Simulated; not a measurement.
# How long does r²SCAN take for GaNH2OF2?

GaNH2OF2 (SMILES N=[O+][GaH-]([F])[F]) has 7 atoms, and is taken here as neutral and with spin multiplicity 1. A run at the r²SCAN-D4/def2-SVP level (98 basis functions) took 7.2 s, on 1 thread of an AMD EPYC (Zen 3). Every run below took under ten seconds.

Neighbour distances include: Ga–F 1.75 Å, Ga–O 2.26 Å, N–O 1.20 Å, Ga–H 1.49 Å. Single points, run with an electronic-structure code. Each run used 1 thread of an AMD EPYC (Zen 3).

| Method | Basis | Energy (hartree) | Wall time | Notes |
| --- | --- | --- | --- | --- |
| r²SCAN-D4 | def2-SVP (98 functions) | −2255.04708 | 7.2 s | no search from other starts |
| HF | STO-3G (40 functions) | −2225.61686 | 1.5 s |  |

No cost ratio is given, since the runs differ in settings.

The r²SCAN-D4/def2-SVP run was launched with `dft run input.yaml --threads 1 --pin off --max-ram 2610MiB --events-out events.jsonl --progress --plain --runs-dir runs`.

Times are wall-clock times, each measured once on a host shared with other jobs, which makes it rough. The program was a development build of December 2026, and later builds may differ in speed. Unless noted, its times include a search for a lower state from other starts. The results hold for the settings shown, and need not be converged.
